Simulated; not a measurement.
# What HF and r²SCAN cost for C2H5BrZn

C2H5BrZn has 9 atoms, and is taken here as neutral and with spin multiplicity 1. A run at the r²SCAN-D4/def2-SVP level (116 basis functions) needed 2.1 s, on 2 threads of an Intel Xeon at 2.7 GHz. Every run below took under ten seconds.

Neighbour distances include: Zn–Br 2.86 Å, C–Br 1.98 Å, Zn–C 2.03 Å, C–C 1.52 Å. Single points, computed with an electronic-structure code. Hardware for each run: 2 threads of an Intel Xeon at 2.7 GHz.
- r²SCAN-D4 (def2-SVP, 116 functions; no search from other starts): 2.1 s; energy −4432.05137 hartree
- HF (STO-3G, 51 functions): 4.5 s; energy −4379.54867 hartree

No cost ratio is given, since the runs differ in settings.

The r²SCAN-D4/def2-SVP run was launched with `dft run input.yaml --threads 2 --pin off --max-ram 4350MiB --events-out events.jsonl --progress --plain --runs-dir runs`.

Each time is the wall time of a single run on a host shared with other jobs, which makes it rough. The times of the program are those of a development build of December 2026. Unless noted, its times include a search for a lower state from other starts. Results belong to these settings; their convergence is not shown here.
